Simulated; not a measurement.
# The cost of calculations on C4H5NOSe

C4H5NOSe (SMILES C[Se]c1cocn1) has 12 atoms, and is taken here as neutral and with spin multiplicity 1. A run at the CCSD(T)/def2-SVP level (141 basis functions) needed 39 s, on 4 threads of an Arm Neoverse V1.

Neighbour distances include: C–Se 1.89 to 1.95 Å, C–O 1.35 to 1.37 Å, C–N 1.30 to 1.38 Å, C–C 1.37 Å. Single points, computed with an electronic-structure code. Each one ran with 4 threads of an Arm Neoverse V1.
- MP2 (def2-TZVPP, 304 functions; 15 frozen orbitals): 11 s; energy −2684.95850 hartree, correlation energy −1.34932 hartree
- CCSD(T) (def2-SVP, 141 functions; 15 frozen orbitals): 39 s; energy −2684.16785 hartree, correlation energy −1.18438 hartree

No ratio is drawn from the two times, since the runs differ in settings.

Another geometry was used too. Neighbour distances include: C–Se 1.88 to 1.95 Å, C–O 1.33 to 1.35 Å, C–N 1.29 to 1.37 Å, C–C 1.37 Å. Single point, computed with an electronic-structure code. Settings: def2-SVP (141 functions); no search from other starts. r²SCAN-D4 took 2.1 s on 4 threads of an Arm Neoverse V1. Result: energy −2686.26881 hartree.

The CCSD(T)/def2-SVP run was launched with `dft run input.yaml --threads 4 --pin off --max-ram 7830MiB --events-out events.jsonl --progress --plain --runs-dir runs`.

Each time is the wall time of a single run on a host shared with other jobs, which makes it rough. The program was a development build of December 2026, and later builds may differ in speed. Unless noted, its times include a search for a lower state from other starts. The results hold for the settings shown, and need not be converged.
